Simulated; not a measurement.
# How long does HSE06 take for LiGa63O95?

The system is a supercell of composition LiGa63O95 with a charge of −1 per cell. A run at the HSE06 level (159 atoms, 1×1×1 k mesh) finished in 1.8 min, on one NVIDIA H100 GPU and 4 threads of an AMD EPYC 7R13 (Zen 3), building on an earlier run. Every run below took under five minutes.

Cell: 159 atoms, edges of 12.456, 12.333 and 11.754 Å, angles of 90°, 103.7° and 90°, 11.03 Å³ per atom. Single points with forces, run with an electronic-structure code. Settings: spin-polarised; total moment held. Each run used one NVIDIA H100 GPU and 4 threads of an AMD EPYC 7R13 (Zen 3).

| Method | Basis | k mesh | Gap (eV) | Largest force (eV/Å) | Net moment (μB) | Wall time | Notes |
| --- | --- | --- | --- | --- | --- | --- | --- |
| PBE | PAW (an earlier set), 420 eV | 2×2×2 shifted | 0.76 | 0.179 | 1.00 | 71 s | started from an earlier run; also populations, field gradients and analysis of states |
| r²SCAN | PAW (an earlier set), 500 eV | 1×1×1 | 1.17 | 0.370 | 1.00 | 6.8 s |  |
| HSE06 | PAW (an earlier set), 420 eV | 1×1×1 | 1.79 | 0.445 | 1.00 | 1.8 min | started from an earlier run; also populations, field gradients and analysis of states |

No ratio to PBE is drawn for r²SCAN or HSE06, since the runs differ in settings.

Times are wall-clock times, each measured once on a shared host, where other jobs can slow it. Other jobs may have used the GPU too. The program was a development build of December 2026, and later builds may differ in speed. With spin, its times can include a search for a lower state. Gaps lie between the cell's highest filled and lowest empty level on the k mesh. Results belong to these settings; their convergence is not shown here.
